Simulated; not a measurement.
The cost of calculations on Li8Cl8

Li8Cl8 has 16 atoms, and is taken here as neutral and with spin multiplicity 1. A run at the MP2/def2-SVP level (216 basis functions) needed 6.5 s, on 4 threads of an Arm Neoverse V2, building on an earlier run. Every run below took under a minute.

Neighbour distances: Li–Cl 2.30 to 2.47 Å, Li–Li 2.84 to 3.12 Å. Single points, run with an electronic-structure code. Each run used 4 threads of an Arm Neoverse V2.

Method     Basis                      Energy (hartree)  Correlation energy (hartree)  HOMO–LUMO gap (eV)  Wall time  Notes
PBE-D4     def2-TZVP (408 functions)  −3741.26415       –                             6.02                13 s       no search from other starts; started from an earlier run; also forces
r²SCAN-D4  def2-TZVP (408 functions)  −3742.69655       –                             6.99                22 s       no search from other starts; started from an earlier run
HF         6-31++G** (320 functions)  −3736.57210       –                             –                   20 s       also forces
B3LYP-D4   6-31G (176 functions)      −3742.84147       –                             7.58                8.5 s      no search from other starts
PBE0-D4    def2-TZVP (408 functions)  −3741.60860       –                             7.97                32 s       no search from other starts; started from an earlier run
B2PLYP     def2-TZVP (408 functions)  −3741.87220       –                             –                   39 s       40 frozen orbitals; no search from other starts; started from an earlier run
MP2        def2-SVP (216 functions)   −3736.75437       −1.18276                      –                   6.5 s      40 frozen orbitals; no search from other starts; started from an earlier run

No ratio to PBE-D4/def2-TZVP is drawn for the higher levels, since the runs differ in settings.

The MP2/def2-SVP run was launched with:
    dft run in.yaml --threads 4 --pin off --events-out ev --progress --plain --max-ram 6963MiB

Each time is the wall time of a single run on a host shared with other jobs, which makes it rough. The times of the program are those of a development build of December 2026. Unless noted, its times include a search for a lower state from other starts. Results belong to these settings; their convergence is not shown here.
